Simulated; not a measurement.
# How long does CCSD(T) take for CHBSi?

CHBSi has 4 atoms, and is taken here as neutral and with spin multiplicity 3, which need not be its ground state. A run at the CCSD(T)/def2-QZVPP level (214 basis functions) needed 42 s, on 4 threads of an Arm Neoverse V2.

Neighbour distances: Si–C 1.73 Å, B–Si 1.81 Å, B–C 1.41 Å, Si–H 1.49 Å. Single points, run with an electronic-structure code.

| Method | Basis | Energy (hartree) | Correlation energy (hartree) | Wall time | Hardware | Notes |
| --- | --- | --- | --- | --- | --- | --- |
| BLYP | cc-pVDZ (51 functions) | −352.77260 | – | 1.3 s | 1 thread, Intel Xeon 6975P-C (Granite Rapids) | unrestricted |
| PBE | cc-pVDZ (51 functions) | −352.56366 | – | 1.2 s | 1 thread, Intel Xeon 6975P-C (Granite Rapids) | unrestricted |
| r²SCAN | cc-pVDZ (51 functions) | −352.74073 | – | 1.4 s | 1 thread, Intel Xeon 6975P-C (Granite Rapids) | unrestricted |
| HF | cc-pVDZ (51 functions) | −351.83588 | – | 0.60 s | 1 thread, Intel Xeon 6975P-C (Granite Rapids) | unrestricted |
| B3LYP | cc-pVDZ (51 functions) | −352.81727 | – | 0.93 s | 1 thread, Intel Xeon 6975P-C (Granite Rapids) | unrestricted |
| HSE06 | cc-pVDZ (51 functions) | −352.58558 | – | 1.1 s | 1 thread, Intel Xeon 6975P-C (Granite Rapids) | unrestricted |
| PBE0 | cc-pVDZ (51 functions) | −352.59572 | – | 0.94 s | 1 thread, Intel Xeon 6975P-C (Granite Rapids) | unrestricted |
| B2PLYP | cc-pVDZ (51 functions) | −352.59946 | – | 1.1 s | 1 thread, Intel Xeon 6975P-C (Granite Rapids) | 7 frozen orbitals; unrestricted |
| MP2 | def2-SVP (51 functions) | −351.94360 | −0.25388 | 0.66 s | 1 thread, Intel Xeon 6975P-C (Granite Rapids) | 7 frozen orbitals; unrestricted; also forces |
| RPA@PBE | cc-pVDZ (51 functions) | −352.26627 | −0.45946 | 2.1 s | 1 thread, Intel Xeon 6975P-C (Granite Rapids) | 7 frozen orbitals; unrestricted |
| SC-NEVPT2(10,10) | cc-pVDZ (51 functions) | −352.08804 | – | 18 s | 1 thread, Intel Xeon 6975P-C (Granite Rapids) | frozen core; restricted open-shell |
| CCSD | cc-pVDZ (51 functions) | −352.11826 | −0.28239 | 2.4 s | 1 thread, Intel Xeon 6975P-C (Granite Rapids) | 7 frozen orbitals; unrestricted |
| CCSD(T) | cc-pVDZ (51 functions) | −352.13452 | −0.29864 | 2.8 s | 1 thread, Intel Xeon 6975P-C (Granite Rapids) | 7 frozen orbitals; unrestricted |
| CCSD(T) | def2-TZVPP (118 functions) | −352.22088 | −0.35692 | 18 s | 1 × NVIDIA H100 + 2 threads, AMD EPYC 7R13 (Zen 3) | 7 frozen orbitals; unrestricted |
| CCSD(T) | def2-QZVPP (214 functions) | −352.25068 | −0.37558 | 42 s | 4 threads, Arm Neoverse V2 | 7 frozen orbitals; unrestricted |
| CCSDT | STO-3G (20 functions) | −347.84158 | −0.17071 | 1.0 s | 1 thread, Intel Xeon 6975P-C (Granite Rapids) | 7 frozen orbitals; unrestricted |
| CCSDT(Q) | cc-pVDZ (51 functions) | −352.13771 | −0.30183 | 29 s | 1 thread, Intel Xeon 6975P-C (Granite Rapids) | 7 frozen orbitals; unrestricted |

No ratio to PBE/cc-pVDZ is drawn for the higher levels, because of different hardware or settings or searches for a lower state. CCSDT(Q)/cc-pVDZ lies 3.19 millihartree below CCSD(T)/cc-pVDZ. A busy host probably lengthened the run of CCSD(T)/def2-TZVPP.

The CCSD(T)/def2-QZVPP run was launched with `dft run in.yaml --threads 4 --pin off --events-out ev --progress --plain --max-ram 9574MiB`.

Each time is the wall time of a single run on a host shared with other jobs, which makes it rough. Other jobs may have used the GPU too. The times of the program are those of a development build of December 2026. Unless noted, its times include a search for a lower state from other starts. Results belong to these settings; their convergence is not shown here.
